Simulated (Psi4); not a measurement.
Timings for C2H2ClF: M06-2X, MP3 and more

C2H2ClF (SMILES FC=CCl) has 6 atoms, and is taken here as neutral and with spin multiplicity 3, which need not be its ground state. A run at the MP3/6-311+G** level (108 basis functions) finished in 18 s in Psi4, on 1 thread of an AMD EPYC 9R45 (Zen 5). Every run below took under five minutes.

Neighbour distances: C–Cl 1.71 Å, C–F 1.33 Å, C–C 1.32 Å, C–H 1.08 Å. Single points, run with Psi4 1.11. Settings: 6-311+G** (108 functions); unrestricted.

Method      Energy (hartree)  Correlation energy (hartree)  Dipole (D)  Wall time  Hardware                                             Notes
M06-2X      −637.23838        –                             0.64        89 s       1 thread, Intel Xeon Platinum 8259CL (Cascade Lake)
DSD-PBEP86  −636.66578        –                             –           17 s       1 thread, AMD EPYC 9R45 (Zen 5)                      8 frozen orbitals; density fitting for correlation
MP3         −636.33435        −0.60470                      –           18 s       1 thread, AMD EPYC 9R45 (Zen 5)                      8 frozen orbitals

No ratio to M06-2X is drawn for DSD-PBEP86 or MP3, since the runs differ in hardware and settings.

The MP3 run was launched with:
    python run_ase.py

Times are wall-clock times, each measured once on a shared host, where other jobs can slow it. The results hold for the settings shown, and need not be converged.
